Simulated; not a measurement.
# Timings for MnO2: PBE, PBE0 and more

MnO2 has 3 atoms, and is taken here with a charge of +1 and with spin multiplicity 1. A run at the PBE0-D4/def2-TZVP level (107 basis functions) needed 3.5 s, on 4 threads of an Arm Neoverse V1. Every run below took under ten seconds.

Neighbour distances: Mn–O 1.57 Å. Single points, run with an electronic-structure code. Settings: def2-TZVP (107 functions). Each run used 4 threads of an Arm Neoverse V1.

| Method | Energy (hartree) | HOMO–LUMO gap (eV) | Wall time | Notes |
| --- | --- | --- | --- | --- |
| PBE-D4 | −1300.74566 | 0.01 | 1.2 s | no search from other starts; started from an earlier run |
| r²SCAN-D4 | −1300.99642 | 0.76 | 2.9 s | no search from other starts; started from an earlier run |
| PBE0-D4 | −1300.65408 | 3.81 | 3.5 s |  |

No ratio to PBE-D4 is drawn for r²SCAN-D4 or PBE0-D4, because of different settings or a start from an earlier run.

The PBE0-D4 run was launched with `dft run in.yaml --threads 4 --pin off --events-out ev --progress --plain --max-ram 3916MiB`.

Each time is the wall time of a single run on a shared host, where other jobs can slow it. The times of the program are those of a development build of December 2026. Unless noted, its times include a search for a lower state from other starts. The results hold for the settings shown, and need not be converged.
